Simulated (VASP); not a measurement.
# How long does r²SCAN take for H?

The system is a periodic cell of composition H. A run at the r²SCAN level (8 atoms, 5×5×5 k mesh) needed 64 s in VASP, with 1 MPI rank on an Intel Xeon Platinum 8481C (Sapphire Rapids). Every run below took under five minutes.

Cell: 8 atoms, space group P1, edges of 3.797, 3.794 and 3.791 Å, angles of 89.9°, 89.9° and 90°, 6.83 Å³ per atom. Single points with forces and stress, computed with VASP 6.6.1. Settings: a 5×5×5 k mesh; no spin polarisation.

| Method | Basis | Gap (eV) | Pressure (GPa) | Largest force (eV/Å) | Wall time | Hardware |
| --- | --- | --- | --- | --- | --- | --- |
| revPBE | PAW (H), 500 eV | none | −21.2 | 0.646 | 18 s | 1 MPI rank, Intel Xeon |
| r²SCAN | PAW (H), 550 eV | none | −22.4 | 0.766 | 64 s | 1 MPI rank, Intel Xeon Platinum 8481C (Sapphire Rapids) |

No cost ratio is given, since the runs differ in hardware and settings. The forces show that the atoms are well away from equilibrium. The time of r²SCAN includes a first step with PBE, which took 14 s.

Each step of the r²SCAN run was launched with `mpirun -np 1 vasp_std > vasp.out`.

Times are wall-clock times, each measured once on a host shared with other jobs, which makes it rough. Results belong to these settings; their convergence is not shown here.
